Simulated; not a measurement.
# C3H5B2NS at 3 levels of theory: results, times and hardware

C3H5B2NS (SMILES Bc1csc(B)n1) has 12 atoms, and is taken here as neutral and with spin multiplicity 1. A run at the CCSD(T)/def2-SVP level (127 basis functions) finished in 16 s, on 2 threads of an Intel Xeon Platinum 8375C (Ice Lake).

Neighbour distances include: C–S 1.69 to 1.79 Å, C–N 1.31 to 1.37 Å, C–C 1.41 Å, B–C 1.54 Å. Single points, run with an electronic-structure code. Each one ran with 2 threads of an Intel Xeon Platinum 8375C (Ice Lake).

| Method | Basis | Energy (hartree) | Correlation energy (hartree) | Wall time | Notes |
| --- | --- | --- | --- | --- | --- |
| MP2 | def2-TZVPP (298 functions) | −618.94836 | −1.03878 | 9.9 s | 11 frozen orbitals |
| CCSD(T) | def2-SVP (127 functions) | −618.45417 | −0.93051 | 16 s | 11 frozen orbitals |

No cost ratio is given, since the runs differ in settings.

Another geometry was used too. Neighbour distances include: C–S 1.69 to 1.80 Å, C–N 1.29 to 1.35 Å, C–C 1.39 Å, B–C 1.53 to 1.54 Å. Single point, run with an electronic-structure code. Settings: def2-SVP (127 functions); no search from other starts. r²SCAN-D4 took 1.9 s on 2 threads of an Intel Xeon Platinum 8375C (Ice Lake). Result: energy −619.47343 hartree, HOMO–LUMO gap 3.42 eV.

The CCSD(T)/def2-SVP run was launched with `dft run input.yaml --threads 2 --pin off --max-ram 5220MiB --events-out events.jsonl --progress --plain --runs-dir runs`.

Times are wall-clock times, each measured once on a host shared with other jobs, which makes it rough. The program was a development build of December 2026, and later builds may differ in speed. Unless noted, its times include a search for a lower state from other starts. Results belong to these settings; their convergence is not shown here.
